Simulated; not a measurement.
# What r²SCAN and CCSD(T) cost for C7H3NS

C7H3NS (SMILES C#Cc1sccc1C#N) has 12 atoms, and is taken here as neutral and with spin multiplicity 1. A run at the CCSD(T)/def2-SVP level (145 basis functions) took 32 s, on 4 threads of an Arm Neoverse V1. Every run below took under a minute.

Neighbour distances: C–S 1.73 to 1.75 Å, C–N 1.17 Å, C–C 1.23 to 1.43 Å, C–H 1.08 to 1.10 Å. Single points, computed with an electronic-structure code. Hardware for each run: 4 threads of an Arm Neoverse V1.
- MP2 (def2-TZVPP, 332 functions; 13 frozen orbitals): 13 s; energy −720.26777 hartree, correlation energy −1.43788 hartree
- CCSD(T) (def2-SVP, 145 functions; 13 frozen orbitals): 32 s; energy −719.59974 hartree, correlation energy −1.27002 hartree

No ratio is drawn from the two times, since the runs differ in settings.

Another geometry was used too. Neighbour distances: C–S 1.72 to 1.73 Å, C–N 1.15 Å, C–C 1.20 to 1.42 Å, C–H 1.05 to 1.08 Å. Single point, run with an electronic-structure code. Settings: def2-SVP (145 functions); no search from other starts. r²SCAN-D4 took 8.7 s on 2 threads of an AMD EPYC (Zen 3). Result: energy −720.81995 hartree, HOMO–LUMO gap 3.60 eV.

The CCSD(T)/def2-SVP run was launched with `dft run input.yaml --threads 4 --pin off --max-ram 7830MiB --events-out events.jsonl --progress --plain --runs-dir runs`.

Times are wall-clock times, each measured once on a shared host, where other jobs can slow it. The times of the program are those of a development build of December 2026. Unless noted, its times include a search for a lower state from other starts. The results hold for the settings shown, and need not be converged.
